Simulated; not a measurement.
# Timings for CH6AlN: PBE and PBE0

CH6AlN (SMILES N[CH2][AlH2]) has 9 atoms, and is taken here as neutral and with spin multiplicity 1. A geometry optimisation at the PBE0-D4/def2-SVP level (76 basis functions) needed 44 s, on 1 thread of an Arm Neoverse V1. Every run below took under a minute.

Neighbour distances at the start include: Al–C 1.99 Å, C–N 1.40 Å, Al–H 1.60 to 1.66 Å, N–H 1.00 to 1.09 Å. Geometry optimisations, run with an electronic-structure code. Settings: def2-SVP (76 functions).
- PBE-D4: 7.5 s on 2 threads of an Intel Xeon Platinum 8581C (Emerald Rapids); energy −338.46362 hartree, dipole 3.57 D
- PBE0-D4: 44 s on 1 thread of an Arm Neoverse V1; energy −338.50337 hartree, dipole 3.52 D

No cost ratio is given, since the runs differ in hardware and settings.

The PBE0-D4 run was launched with `dft run input.yaml --threads 1 --pin off --max-ram 2048MiB --backend cpu --events-out ev --progress --plain --runs-dir out`.

Each time is the wall time of a single run on a shared host, where other jobs can slow it. The program was a development build of December 2026, and later builds may differ in speed. Unless noted, its times include a search for a lower state from other starts. Results belong to these settings; their convergence is not shown here.
